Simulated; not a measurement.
# Timings for NiSb2: PBE, r²SCAN and more

The system is a crystal of composition NiSb2. A relaxation of cell and atoms at the r²SCAN level (6 atoms, 8×6×10 k mesh) needed 9.0 min, on 1 thread of an Arm Neoverse V2.

Starting cell: 6 atoms, space group Pnnm, edges of 5.182, 6.317 and 3.840 Å, angles of 90°, 20.95 Å³ per atom. Relaxations of cell and atoms, computed with an electronic-structure code. Settings: an 8×6×10 k mesh; no spin polarisation.

| Method | Basis | Relaxed volume (Å³/atom) | Gap (eV) | Wall time | Hardware | Notes |
| --- | --- | --- | --- | --- | --- | --- |
| PBE | PAW, 420 eV | 21.64 | none | 4.1 min | 1 thread, Arm Neoverse V2 |  |
| PBEsol | PAW, 420 eV | 20.64 | none | 6.7 min | 1 thread, Arm Neoverse V1 | also fields on a grid |
| r²SCAN | PAW, 500 eV | 21.13 | none | 9.0 min | 1 thread, Arm Neoverse V2 |  |

No ratio to PBE is drawn for r²SCAN, since the runs differ in settings.

The r²SCAN run was launched with `dft run input.yaml --threads 1 --pin off --max-ram 2560MiB --backend cpu --events-out ev --progress --plain --runs-dir out`.

Each time is the wall time of a single run on a host shared with other jobs, which makes it rough. The times of the program are those of a development build of December 2026. The results hold for the settings shown, and need not be converged.
